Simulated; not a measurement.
# How long does CCSD(T) take for AlBNH5O?

AlBNH5O (SMILES B[O][AlH][NH2]) has 9 atoms, and is taken here as neutral and with spin multiplicity 1. A run at the CCSD(T)/def2-TZVPP level (205 basis functions) took 70 s, on 2 threads of an Arm Neoverse V1. Every run below took under five minutes.

Neighbour distances include: Al–O 1.69 Å, Al–N 1.76 Å, B–O 1.33 Å, Al–H 1.57 Å. Single points, run with an electronic-structure code. Hardware for each run: 2 threads of an Arm Neoverse V1.

| Method | Basis | Energy (hartree) | Correlation energy (hartree) | HOMO–LUMO gap (eV) | Dipole (D) | Wall time | Notes |
| --- | --- | --- | --- | --- | --- | --- | --- |
| LDA | def2-TZVPP (205 functions) | −398.09632 | – | 4.67 | – | 1.4 s |  |
| revPBE-D4 | def2-TZVPP (205 functions) | −400.36153 | – | 4.90 | – | 2.2 s |  |
| B97M-V | def2-TZVPP (205 functions) | −400.38169 | – | 5.50 | – | 11 s |  |
| r²SCAN-D4 | def2-TZVPP (205 functions) | −400.34550 | – | 5.56 | 2.12 | 6.0 s | also forces |
| HSE06-D4 | def2-TZVPP (205 functions) | −400.14487 | – | 6.47 | – | 3.2 s |  |
| LC-ωPBE | def2-TZVPP (205 functions) | −400.27548 | – | 12.26 | – | 3.0 s |  |
| PBE0-D4 | def2-TZVPP (205 functions) | −400.15970 | – | 7.26 | – | 2.9 s |  |
| B2PLYP | def2-TZVPP (205 functions) | −400.22815 | – | – | – | 5.5 s | 8 frozen orbitals |
| MP2 | def2-QZVPP (391 functions) | −399.72916 | −0.67578 | – | – | 20 s | 8 frozen orbitals |
| RPA@PBE | def2-TZVPP (205 functions) | −400.03517 | −1.04284 | – | – | 6.5 s | 8 frozen orbitals |
| CCSD(T) | def2-TZVPP (205 functions) | −399.71911 | −0.68152 | – | – | 70 s | 8 frozen orbitals |

On like hardware and at like settings, B2PLYP/def2-TZVPP took about 4.1 times as long as LDA/def2-TZVPP, RPA@PBE/def2-TZVPP about 4.8 times and CCSD(T)/def2-TZVPP about 52 times. No ratio to LDA/def2-TZVPP is drawn for r²SCAN-D4/def2-TZVPP or MP2/def2-QZVPP, since the runs differ in settings.

The CCSD(T)/def2-TZVPP run was launched with `dft run in.yaml --threads 2 --pin off --events-out ev --progress --plain --max-ram 4352MiB`.

Each time is the wall time of a single run on a shared host, where other jobs can slow it. The program was a development build of December 2026, and later builds may differ in speed. Unless noted, its times include a search for a lower state from other starts. The results hold for the settings shown, and need not be converged.
